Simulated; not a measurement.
# La15PO24 at 4 levels of theory: results, times and hardware

The system is a supercell of composition La15PO24. A run at the HSE06 level (40 atoms, 1×1×1 shifted k mesh) finished in 43 s, on 8 threads of an AMD EPYC 9R45 (Zen 5), building on an earlier run. Every run below took under a minute.

Cell: 40 atoms, edges of 7.881, 7.881 and 12.376 Å, angles of 90°, 90° and 120°, 16.64 Å³ per atom. Single points with forces, computed with an electronic-structure code. Settings: a 1×1×1 shifted k mesh; no spin polarisation. Each run used 8 threads of an AMD EPYC 9R45 (Zen 5).

| Method | Basis | Gap (eV) | Largest force (eV/Å) | Wall time | Notes |
| --- | --- | --- | --- | --- | --- |
| LDA | PAW (an earlier set), 420 eV | 2.77 | 0.481 | 3.8 s |  |
| PBE | PAW (an earlier set), 550 eV | 2.94 | 0.011 | 4.6 s |  |
| r²SCAN | PAW (an earlier set), 500 eV | 3.26 | 0.580 | 5.5 s |  |
| HSE06 | PAW (an earlier set), 420 eV | 4.23 | 0.874 | 43 s | started from an earlier run; also populations and analysis of states |

No ratio to PBE is drawn for r²SCAN or HSE06, since the runs differ in settings. The gap is 1.46 eV wider with HSE06 than with LDA.

The HSE06 run was launched with `dft run input.yaml --threads 8 --pin off --max-ram 18841MiB --backend cpu --events-out ev --progress --plain --runs-dir out`.

Each time is the wall time of a single run on a host shared with other jobs, which makes it rough. The times of the program are those of a development build of December 2026. Gaps lie between the cell's highest filled and lowest empty level on the k mesh. The 1×1×1 mesh is coarse, and a denser one would cost more. Results belong to these settings; their convergence is not shown here.
